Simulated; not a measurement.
# What PBE and CCSD(T) cost for PF

PF has 2 atoms, and is taken here with a charge of +1 and with spin multiplicity 4, which need not be its ground state. A run at the CCSD(T)/def2-QZVPP level (127 basis functions) took 8.5 s, on 4 threads of an Arm Neoverse V1. Every run below took under five minutes.

Neighbour distances: P–F 1.59 Å. Single points, computed with an electronic-structure code.

| Method | Basis | Energy (hartree) | Correlation energy (hartree) | Wall time | Hardware | Notes |
| --- | --- | --- | --- | --- | --- | --- |
| PBE | cc-pVDZ (32 functions) | −440.38290 | – | 0.67 s | 1 thread, AMD EPYC 7R13 (Zen 3) | unrestricted |
| r²SCAN | cc-pVDZ (32 functions) | −440.57143 | – | 0.88 s | 1 thread, AMD EPYC 7R13 (Zen 3) | unrestricted |
| HF | cc-pVDZ (32 functions) | −439.69229 | – | 0.21 s | 1 thread, AMD EPYC 7R13 (Zen 3) | unrestricted |
| B3LYP | cc-pVDZ (32 functions) | −440.64123 | – | 0.55 s | 1 thread, AMD EPYC 7R13 (Zen 3) | unrestricted |
| PBE0 | cc-pVDZ (32 functions) | −440.40803 | – | 0.48 s | 1 thread, AMD EPYC 7R13 (Zen 3) | unrestricted |
| ωB97M-V | cc-pVDZ (32 functions) | −440.58021 | – | 1.8 s | 1 thread, AMD EPYC 7R13 (Zen 3) | unrestricted |
| B2PLYP | cc-pVDZ (32 functions) | −440.43291 | – | 1.2 s | 1 thread, AMD EPYC 7R13 (Zen 3) | 6 frozen orbitals; unrestricted |
| MP2 | cc-pVDZ (32 functions) | −439.92828 | −0.23599 | 0.36 s | 1 thread, Arm Neoverse V2 | 6 frozen orbitals; unrestricted; also forces |
| RPA@PBE | cc-pVDZ (32 functions) | −440.05582 | −0.39174 | 1.1 s | 1 thread, AMD EPYC 7R13 (Zen 3) | 6 frozen orbitals; unrestricted |
| SC-NEVPT2(3,5) | 6-31G (22 functions) | −439.76155 | – | 0.78 s | 1 thread, Arm Neoverse V2 | frozen core; restricted open-shell; density fitting; also forces |
| CCSD(T) | cc-pVDZ (32 functions) | −439.94646 | −0.25417 | 1.1 s | 1 thread, AMD EPYC 7R13 (Zen 3) | 6 frozen orbitals; unrestricted |
| CCSD(T) | def2-QZVPP (127 functions) | −440.12790 | −0.35855 | 8.5 s | 4 threads, Arm Neoverse V1 | 6 frozen orbitals; unrestricted |
| CCSDT | 6-31G (22 functions) | −439.76260 | −0.15124 | 1.1 s | 1 thread, Arm Neoverse V2 | 6 frozen orbitals; unrestricted |
| CCSDT(Q) | cc-pVDZ (32 functions) | −439.94798 | −0.25568 | 6.0 s | 1 thread, AMD EPYC 7R13 (Zen 3) | 6 frozen orbitals; unrestricted |
| CCSDTQ | cc-pVDZ (32 functions) | −439.94784 | −0.25555 | 36 s | 1 × NVIDIA H100 + 2 threads, AMD EPYC 7R13 (Zen 3) | 6 frozen orbitals; unrestricted |
| full CI | 6-31G (22 functions) | −439.76304 | – | 1.9 min | 1 thread, Arm Neoverse V2 | 6 frozen orbitals; restricted open-shell |

No ratio to PBE/cc-pVDZ is drawn for the higher levels, because of different hardware or settings or searches for a lower state. CCSDTQ/cc-pVDZ lies 1.38 millihartree below CCSD(T)/cc-pVDZ.

The CCSD(T)/def2-QZVPP run was launched with `dft run in.yaml --threads 4 --pin off --events-out ev --progress --plain --max-ram 9574MiB`.

Times are wall-clock times, each measured once on a host shared with other jobs, which makes it rough. Other jobs may have used the GPU too. The times of the program are those of a development build of December 2026. Unless noted, its times include a search for a lower state from other starts. The results hold for the settings shown, and need not be converged.
